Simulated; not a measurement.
# Timings for Zn4Br8: PBE, RPA@PBE and more

Zn4Br8 has 12 atoms, and is taken here with a charge of −1 and with spin multiplicity 2. A run at the RPA@PBE/def2-SVP level (380 basis functions) finished in 13 s, on one NVIDIA H100 GPU and 2 threads of an AMD EPYC 7R13 (Zen 3), building on an earlier run. Every run below took under a minute.

Neighbour distances: Zn–Br 2.30 to 2.79 Å. Single points, run with an electronic-structure code. Settings: unrestricted; no search from other starts; started from an earlier run. Each one ran with one NVIDIA H100 GPU and 2 threads of an AMD EPYC 7R13 (Zen 3).

| Method | Basis | Energy (hartree) | Correlation energy (hartree) | Wall time | Notes |
| --- | --- | --- | --- | --- | --- |
| PBE-D4 | def2-SVP (380 functions) | −27703.80527 | – | 10 s |  |
| r²SCAN-D4 | def2-TZVP (576 functions) | −27711.36067 | – | 11 s | density fitting |
| B3LYP-D4 | def2-TZVP (576 functions) | −27711.96243 | – | 14 s | density fitting |
| PBE0-D4 | def2-SVP (380 functions) | −27704.65412 | – | 14 s |  |
| MP2 | def2-SVP (380 functions) | −27690.78866 | −3.03696 | 15 s | 108 frozen orbitals |
| RPA@PBE | def2-SVP (380 functions) | −27691.65367 | −4.07934 | 13 s | 108 frozen orbitals |

No ratio to PBE-D4/def2-SVP is drawn for the higher levels, because of different settings or a start from an earlier run.

The RPA@PBE/def2-SVP run was launched with `dft run in.yaml --threads 2 --pin off --events-out ev --progress --plain --max-ram 32768MiB --backend cuda --devices 0, --max-vram 18GiB`.

Times are wall-clock times, each measured once on a shared host, where other jobs can slow it. Other jobs may have used the GPU too. The program was a development build of December 2026, and later builds may differ in speed. The results hold for the settings shown, and need not be converged.
